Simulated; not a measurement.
Timings for C6H10: PBE, MP2 and more

C6H10 has 16 atoms, and is taken here with a charge of +1 and with spin multiplicity 2. A run at the MP2/def2-QZVPP level (642 basis functions) took 31 s, on one NVIDIA H100 GPU and 2 threads of an AMD EPYC 7R13 (Zen 3). Every run below took under a minute.

Neighbour distances: C–C 1.20 to 1.53 Å, C–H 1.09 to 1.10 Å. Single points, run with an electronic-structure code. Settings: unrestricted.

Method     Basis                       Energy (hartree)  Correlation energy (hartree)  Wall time  Hardware                                            Notes
PBE-D4     def2-TZVPP (326 functions)  −234.03450        –                             20 s       1 × NVIDIA H100 + 2 threads, AMD EPYC 7R13 (Zen 3)
r²SCAN-D4  def2-TZVPP (326 functions)  −234.20764        –                             49 s       1 × NVIDIA H100 + 2 threads, AMD EPYC 7R13 (Zen 3)
B3LYP-D4   def2-TZVPP (326 functions)  −234.37857        –                             17 s       1 × NVIDIA H100 + 2 threads, AMD EPYC 7R13 (Zen 3)
PBE0-D4    def2-TZVPP (326 functions)  −234.06452        –                             17 s       1 × NVIDIA H100 + 2 threads, AMD EPYC 7R13 (Zen 3)
ωB97M-V    def2-TZVPP (326 functions)  −234.22056        –                             48 s       1 × NVIDIA H100 + 2 threads, AMD EPYC 7R13 (Zen 3)
B2PLYP     def2-TZVPP (326 functions)  −234.12227        –                             24 s       1 × NVIDIA H100 + 2 threads, AMD EPYC 7R13 (Zen 3)  6 frozen orbitals
MP2        STO-3G (40 functions)       −230.24490        −0.30962                      1.8 s      2 threads, AMD EPYC 7R13 (Zen 3)                    6 frozen orbitals; density fitting
MP2        def2-TZVPP (326 functions)  −233.70622        −0.93902                      13 s       1 × NVIDIA H100 + 2 threads, AMD EPYC 7R13 (Zen 3)  6 frozen orbitals
MP2        def2-QZVPP (642 functions)  −233.77717        −0.99924                      31 s       1 × NVIDIA H100 + 2 threads, AMD EPYC 7R13 (Zen 3)  6 frozen orbitals

No ratio to PBE-D4/def2-TZVPP is drawn for the higher levels, because of different hardware or settings or searches for a lower state.

The MP2/def2-QZVPP run was launched with:
    dft run in.yaml --threads 2 --pin off --events-out ev --progress --plain --max-ram 32768MiB --backend cuda --devices 0, --max-vram 18GiB

Each time is the wall time of a single run on a host shared with other jobs, which makes it rough. Other jobs may have used the GPU too. The times of the program are those of a development build of December 2026. Unless noted, its times include a search for a lower state from other starts. The results hold for the settings shown, and need not be converged.
